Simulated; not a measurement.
# Si2PH5: results and run times by method

Si2PH5 (SMILES [SiH]=[SiH][PH3+]) has 8 atoms, and is taken here with a charge of +1 and with spin multiplicity 2. A run at the r²SCAN-D4/def2-SVP level (79 basis functions) finished in 6.9 s, on 1 thread of an Arm Neoverse V2. Every run below took under ten seconds.

Neighbour distances: Si–P 2.41 Å, Si–Si 2.25 Å, P–H 1.38 Å, Si–H 1.49 to 1.50 Å. Single points, run with an electronic-structure code. Settings: unrestricted. Each run used 1 thread of an Arm Neoverse V2.

| Method | Basis | Energy (hartree) | Wall time | Notes |
| --- | --- | --- | --- | --- |
| r²SCAN-D4 | def2-SVP (79 functions) | −922.59576 | 6.9 s | no search from other starts |
| HF | STO-3G (32 functions) | −910.77232 | 0.79 s |  |

No cost ratio is given, since the runs differ in settings.

The r²SCAN-D4/def2-SVP run was launched with `dft run input.yaml --threads 1 --pin off --max-ram 2610MiB --events-out events.jsonl --progress --plain --runs-dir runs`.

Each time is the wall time of a single run on a shared host, where other jobs can slow it. The times of the program are those of a development build of December 2026. Unless noted, its times include a search for a lower state from other starts. The results hold for the settings shown, and need not be converged.
